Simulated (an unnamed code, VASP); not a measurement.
# What r²SCAN cost for K3Ga2

The system is a crystal of composition K3Ga2. A run at the r²SCAN level (5 atoms, 6×6×6 k mesh) took 11 min in VASP, with 1 MPI rank on an Intel Xeon (Emerald Rapids).

Cell: 5 atoms, space group R-3m, edges of 6.398 Å, angles of 49°, 27.44 Å³ per atom. Single point with forces and stress, run with the unnamed code. Settings: plane waves to 420 eV with PAW; a 6×6×6 k mesh; no spin polarisation; PBEsol. Result: no gap, pressure 2.3 GPa, largest force 0.570 eV/Å.

The forces show that the atoms are well away from equilibrium.

Another cell: 5 atoms, space group R-3m, edges of 6.443 Å, angles of 48.9°, 27.88 Å³ per atom. Single point with forces, stress and fields on a grid, computed with VASP 6.6.1. Settings: plane waves to 550 eV with PAW (Ga_d, K_sv); a 6×6×6 k mesh; no spin polarisation. r²SCAN took 11 min with 1 MPI rank on an Intel Xeon (Emerald Rapids). Result: no gap, pressure 2.4 GPa, largest force 0.519 eV/Å.

The forces show that the atoms are well away from equilibrium. The time of r²SCAN includes a first step with PBE, which took 2.6 min.

Each step of the r²SCAN run was launched with `mpirun -np 1 vasp_std > vasp.out`.

Each time is the wall time of a single run on a shared host, where other jobs can slow it. The results hold for the settings shown, and need not be converged.
